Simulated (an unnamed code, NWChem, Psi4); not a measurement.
How long does CCSD(T) take for KNH2?

KNH2 (SMILES [NH2][K]) has 4 atoms, and is taken here as neutral and with spin multiplicity 1. A run at the CCSD(T)/def2-TZVP level (76 basis functions) took 6.9 s in the unnamed code, on 1 thread of an Arm Neoverse V2.

Neighbour distances: K–N 2.39 Å, N–H 1.02 Å. Single points, computed with the unnamed code.

Method    Basis                     Energy (hartree)  Correlation energy (hartree)  HOMO–LUMO gap (eV)  Wall time  Hardware                   Notes
PBE       def2-TZVP (76 functions)  −655.59820        –                             0.85                3.9 s      1 thread, Arm Neoverse V2
SVWN5     def2-TZVP (76 functions)  −653.69392        –                             1.11                2.4 s      1 thread, Arm Neoverse V2
r²SCAN    def2-TZVP (76 functions)  −655.81567        –                             1.67                8.4 s      1 thread, Arm Neoverse V2
HF        def2-TZVP (76 functions)  −654.76195        –                             6.61                1.1 s      1 thread, Arm Neoverse V2
B3LYP     def2-TZVP (76 functions)  −655.90303        –                             2.08                4.2 s      1 thread, Arm Neoverse V2
HSE06     def2-TZVP (76 functions)  −655.63503        –                             1.85                4.2 s      1 thread, Arm Neoverse V2
ωB97M-V   def2-TZVP (76 functions)  −655.83327        –                             5.36                41 s       1 thread, Arm Neoverse V2
B2PLYP    def2-TZVP (76 functions)  −655.68873        –                             –                   5.7 s      1 thread, Arm Neoverse V2  6 frozen orbitals
MP2       def2-TZVP (76 functions)  −655.15636        −0.39442                      –                   1.3 s      1 thread, Arm Neoverse V2  6 frozen orbitals
RPA@PBE   def2-TZVP (76 functions)  −655.35921        −0.61348                      –                   6.6 s      1 thread, Arm Neoverse V2  6 frozen orbitals
CCSD(T)   def2-TZVP (76 functions)  −655.18545        −0.42350                      –                   6.9 s      1 thread, Arm Neoverse V2  6 frozen orbitals
CCSDT     STO-3G (20 functions)     −647.98526        −0.08530                      –                   0.50 s     1 thread, Arm Neoverse V1  6 frozen orbitals
CCSDT(Q)  STO-3G (20 functions)     −647.98544        −0.08548                      –                   0.57 s     1 thread, Arm Neoverse V1  6 frozen orbitals
CCSDTQ    STO-3G (20 functions)     −647.98527        −0.08530                      –                   11 s       1 thread, Arm Neoverse V1  6 frozen orbitals
full CI   STO-3G (20 functions)     −647.98524        –                             –                   62 s       1 thread, Arm Neoverse V1  6 frozen orbitals

On like hardware and at like settings, r²SCAN/def2-TZVP took about 2.1 times as long as PBE/def2-TZVP, ωB97M-V/def2-TZVP about 10 times and B2PLYP/def2-TZVP about 1.5 times. No ratio to PBE/def2-TZVP is drawn for some of the others, because of different hardware or settings or searches for a lower state. MP2/def2-TZVP gives 93 % of the correlation energy of CCSD(T)/def2-TZVP.

The geometry is the same as above. Single points, run with Psi4 1.11.

Method   Basis                     Energy (hartree)  Correlation energy (hartree)  HOMO–LUMO gap (eV)  Dipole (D)  Hardware                                               Notes
PBE      def2-TZVP (76 functions)  −655.59821        –                             0.85                7.02        1 thread, Intel Xeon Platinum 8488C (Sapphire Rapids)  also forces
TPSS     6-311G** (69 functions)   −655.89960        –                             0.75                6.30        1 thread, Intel Xeon 6975P-C (Granite Rapids)          also forces
HF       def2-TZVP (76 functions)  −654.76195        –                             6.61                7.86        1 thread, Intel Xeon Platinum 8488C (Sapphire Rapids)
B3LYP    6-31G* (42 functions)     −655.82038        –                             1.54                6.32        1 thread, Intel Xeon 6975P-C (Granite Rapids)          Cartesian functions
MP2      def2-TZVP (76 functions)  −655.15636        −0.39442                      –                   –           1 thread, Intel Xeon Platinum 8488C (Sapphire Rapids)  6 frozen orbitals
MP4      def2-SVPD (63 functions)  −654.81002        −0.18391                      –                   –           1 thread, Intel Xeon 6975P-C (Granite Rapids)          10 frozen orbitals
CCSD(T)  def2-TZVP (76 functions)  −655.18545        −0.42350                      –                   –           1 thread, Intel Xeon Platinum 8488C (Sapphire Rapids)  6 frozen orbitals

No ratio to PBE/def2-TZVP is drawn for the higher levels, since the runs differ in hardware or settings. MP2/def2-TZVP gives 93 % of the correlation energy of CCSD(T)/def2-TZVP.

The geometry is the same as above. Single points with forces, computed with NWChem 7.3.0. Each run used 1 thread of an Intel Xeon 6975P-C (Granite Rapids).

Method  Basis                    Energy (hartree)  HOMO–LUMO gap (eV)  Dipole (D)
PBE     def2-SVP (48 functions)  −655.44161        0.50                6.26
TPSS    6-311G** (69 functions)  −655.89961        0.75                6.30
HF      def2-SVP (48 functions)  −654.61156        6.36                7.57
PBE0    def2-SVP (48 functions)  −655.49266        2.11                6.82

The CCSD(T)/def2-TZVP (unnamed code) run was launched with:
    dft run in.yaml --threads 1 --pin off --max-ram 2610MiB --events-out events.jsonl --progress --plain --runs-dir runs

Times are wall-clock times, each measured once on a host shared with other jobs, which makes it rough. The times of the unnamed code are those of a development build of December 2026. Unless noted, its times include a search for a lower state from other starts. The results hold for the settings shown, and need not be converged.
